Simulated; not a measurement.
# What PBEsol and r²SCAN cost for Tl2SnS4

The system is a crystal of composition Tl2SnS4. A relaxation of cell and atoms at the r²SCAN+rVV10 level (7 atoms, 6×6×6 k mesh) needed 4.4 min, on 4 threads of an Intel Xeon at 2.5 GHz (Skylake/Cascade Lake).

Starting cell: 7 atoms, space group R-3m, edges of 12.107 Å, angles of 18.8°, 23.09 Å³ per atom. Relaxation of cell and atoms, run with an electronic-structure code. Settings: plane waves to 500 eV with PAW; a 6×6×6 k mesh; no spin polarisation. r²SCAN+rVV10 took 4.4 min on 4 threads of an Intel Xeon at 2.5 GHz (Skylake/Cascade Lake). Result: relaxed volume 23.60 Å³/atom, no gap.

Starting cell: 7 atoms, edges of 12.054, 12.047 and 12.019 Å, angles of 18.8°, 18.7° and 18.8°, 22.48 Å³ per atom. Relaxation of cell and atoms, run with an electronic-structure code. Settings: plane waves to 420 eV with PAW; a 6×6×6 k mesh; no spin polarisation. PBEsol took 3.4 min on 4 threads of an Intel Xeon at 2.5 GHz (Skylake/Cascade Lake). Result: relaxed volume 23.14 Å³/atom, no gap.

The r²SCAN+rVV10 run was launched with `dft run input.yaml --threads 4 --pin off --max-ram 4608MiB --backend cpu --events-out ev --progress --plain --runs-dir out`.

Each time is the wall time of a single run on a shared host, where other jobs can slow it. The program was a development build of December 2026, and later builds may differ in speed. Results belong to these settings; their convergence is not shown here.
